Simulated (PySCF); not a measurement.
# Timings for C5H7F2NOSi: KT2 and PBE0

C5H7F2NOSi (SMILES N#CC1(C(F)F)CO[SiH2]C1) has 17 atoms, and is taken here as neutral and with spin multiplicity 1. An NMR calculation at the PBE0/pcSseg-1 level (212 basis functions) finished in 44 s in PySCF, on 1 thread of an Arm Neoverse V1. Every run below took under five minutes.

Neighbour distances include: Si–O 1.68 Å, Si–C 1.90 Å, C–F 1.35 Å, C–O 1.40 Å. NMR calculations, computed with PySCF 2.14.0 (with in-house routines). Settings: pcSseg-1 (212 functions); density fitting. Each run used 1 thread of an Arm Neoverse V1.

| Method | Mean C shielding (ppm) | Mean H shielding (ppm) | HOMO–LUMO gap (eV) | Wall time | Notes |
| --- | --- | --- | --- | --- | --- |
| KT2 | 108.2 | 27.15 | 5.99 | 61 s |  |
| PBE0 | 107.6 | 27.18 | 8.39 | 44 s | continuum solvent, dichloromethane |

No cost ratio is given, since the runs differ in settings.

Each time is the wall time of a single run on a host shared with other jobs, which makes it rough. The results hold for the settings shown, and need not be converged.
